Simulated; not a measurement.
How long does CCSD(T) take for Sn2S?

Sn2S has 3 atoms, and is taken here as neutral and with spin multiplicity 1. A run at the CCSD(T)/def2-TZVPP level (142 basis functions) took 17 s, on 4 threads of an Arm Neoverse V2, building on an earlier run. Every run below took under a minute.

Neighbour distances: Sn–Sn 2.93 Å, Sn–S 2.45 Å. Single points, run with an electronic-structure code. Settings: no search from other starts. Each run used 4 threads of an Arm Neoverse V2.

Method        Basis                       Energy (hartree)  Correlation energy (hartree)  HOMO–LUMO gap (eV)  Dipole (D)  Wall time  Notes
PBE-D4        def2-TZVP (137 functions)   −826.72876        –                             0.81                1.98        1.2 s      core potential; started from an earlier run; also forces
revPBE-D4     def2-TZVP (137 functions)   −826.92594        –                             0.84                –           1.0 s      core potential; started from an earlier run
r²SCAN-D4     def2-TZVP (137 functions)   −827.02138        –                             1.05                –           2.8 s      core potential; started from an earlier run
HF            STO-3G (63 functions)       −12319.76452      –                             7.48                –           0.50 s
CAM-B3LYP-D4  def2-TZVP (137 functions)   −826.85825        –                             4.21                –           1.8 s      core potential; started from an earlier run
LC-ωPBE       def2-TZVP (137 functions)   −826.79936        –                             6.29                –           1.5 s      core potential; started from an earlier run
PBE0-D4       def2-TZVP (137 functions)   −826.76562        –                             2.27                –           1.6 s      core potential; started from an earlier run
B2PLYP        def2-TZVP (137 functions)   −826.34812        –                             –                   –           2.9 s      13 frozen orbitals; core potential; started from an earlier run
MP2           def2-TZVP (137 functions)   −825.09534        −0.77727                      –                   –           1.6 s      13 frozen orbitals; core potential; started from an earlier run
RPA@PBE       def2-TZVP (137 functions)   −825.36795        −1.09638                      –                   –           2.8 s      13 frozen orbitals; core potential; started from an earlier run
CCSD(T)       def2-TZVPP (142 functions)  −825.12149        −0.80337                      –                   –           17 s       13 frozen orbitals; core potential; started from an earlier run

No ratio to PBE-D4/def2-TZVP is drawn for the higher levels, since the runs differ in settings.

The CCSD(T)/def2-TZVPP run was launched with:
    dft run in.yaml --threads 4 --pin off --events-out ev --progress --plain --max-ram 3916MiB

Each time is the wall time of a single run on a shared host, where other jobs can slow it. The program was a development build of December 2026, and later builds may differ in speed. Results belong to these settings; their convergence is not shown here.
